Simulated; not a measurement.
# Ti2C3N6: results and run times by method

The system is a periodic cell of composition Ti2C3N6. A run at the r²SCAN level (22 atoms, 7×7×4 k mesh) took 28 min, on 2 threads of an Intel Xeon at 2.5 GHz (Skylake/Cascade Lake).

Cell: 22 atoms, edges of 5.646, 5.646 and 10.213 Å, angles of 106.1°, 106.1° and 60°, 12.14 Å³ per atom. Single points with forces, stress, populations and field gradients, run with an electronic-structure code. Settings: a 7×7×4 k mesh; spin-polarised. Each run used 2 threads of an Intel Xeon at 2.5 GHz (Skylake/Cascade Lake).
- PBE (plane waves to 420 eV with PAW): 6.0 min; no gap, pressure −0.8 GPa, largest force 0.152 eV/Å, net moment 4.00 μB
- r²SCAN (plane waves to 500 eV with PAW): 28 min; no gap, pressure −4.2 GPa, largest force 0.802 eV/Å, net moment 4.00 μB

No cost ratio is given, since the runs differ in settings.

The r²SCAN run was launched with `dft run input.yaml --threads 2 --pin off --max-ram 5120MiB --backend cpu --events-out ev --progress --plain --runs-dir out`.

Times are wall-clock times, each measured once on a shared host, where other jobs can slow it. The program was a development build of December 2026, and later builds may differ in speed. With spin, its times can include a search for a lower state. Results belong to these settings; their convergence is not shown here.
